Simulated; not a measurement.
# What PBE and HSE06 cost for CaCdSe2

The system is a crystal of composition CaCdSe2. A run at the HSE06 level (4 atoms, 4×4×2 k mesh) needed 30 s, on 4 threads of an Arm Neoverse N1. Every run below took under a minute.

Cell: 4 atoms, space group P4/mmm, edges of 4.113, 4.113 and 5.828 Å, angles of 90°, 24.64 Å³ per atom. Single points with forces and stress, run with an electronic-structure code. Settings: plane waves to 420 eV with PAW; no spin polarisation. Hardware for each run: 4 threads of an Arm Neoverse N1.

| Method | k mesh | Gap (eV) | Pressure (GPa) | Wall time |
| --- | --- | --- | --- | --- |
| PBE | 4×4×4 | none | 1.3 | 2.1 s |
| HSE06 | 4×4×2 | 0.33 | 0.2 | 30 s |

No cost ratio is given, since the runs differ in settings.

The HSE06 run was launched with `dft run input.yaml --threads 4 --pin off --max-ram 3686MiB --backend cpu --events-out ev --progress --plain --runs-dir out`.

Each time is the wall time of a single run on a host shared with other jobs, which makes it rough. The program was a development build of December 2026, and later builds may differ in speed. Gaps are read on the k mesh, which can miss the band edges. Results belong to these settings; their convergence is not shown here.
